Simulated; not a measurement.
The cost of calculations on Si2H2O2F

Si2H2O2F (SMILES O[SiH](F)[O+]=[Si]) has 7 atoms, and is taken here with a charge of +1 and with spin multiplicity 3, which need not be its ground state. A run at the PBE0/def2-TZVPD level (224 basis functions) finished in 3.0 min, on 1 thread of an Arm Neoverse N1. Every run below took under five minutes.

Neighbour distances: Si–F 1.60 Å, Si–O 1.57 to 1.75 Å, Si–H 1.46 Å, O–H 0.97 Å. Single point, run with an electronic-structure code. Settings: def2-TZVPD (224 functions); unrestricted. PBE0 took 3.0 min on 1 thread of an Arm Neoverse N1. Result: energy −829.85554 hartree.

Another geometry was used too. Neighbour distances: Si–F 1.58 Å, Si–O 1.53 to 1.73 Å, Si–H 1.43 Å, O–H 0.96 Å. Single point, run with an electronic-structure code. Settings: def2-SVP (88 functions); unrestricted; no search from other starts. r²SCAN-D4 took 26 s on 1 thread of an Arm Neoverse N1. Result: energy −829.65681 hartree.

The PBE0/def2-TZVPD run was launched with:
    dft run input.yaml --threads 1 --pin off --max-ram 2610MiB --events-out events.jsonl --progress --plain --runs-dir runs

Times are wall-clock times, each measured once on a shared host, where other jobs can slow it. The times of the program are those of a development build of December 2026. Unless noted, its times include a search for a lower state from other starts. Results belong to these settings; their convergence is not shown here.
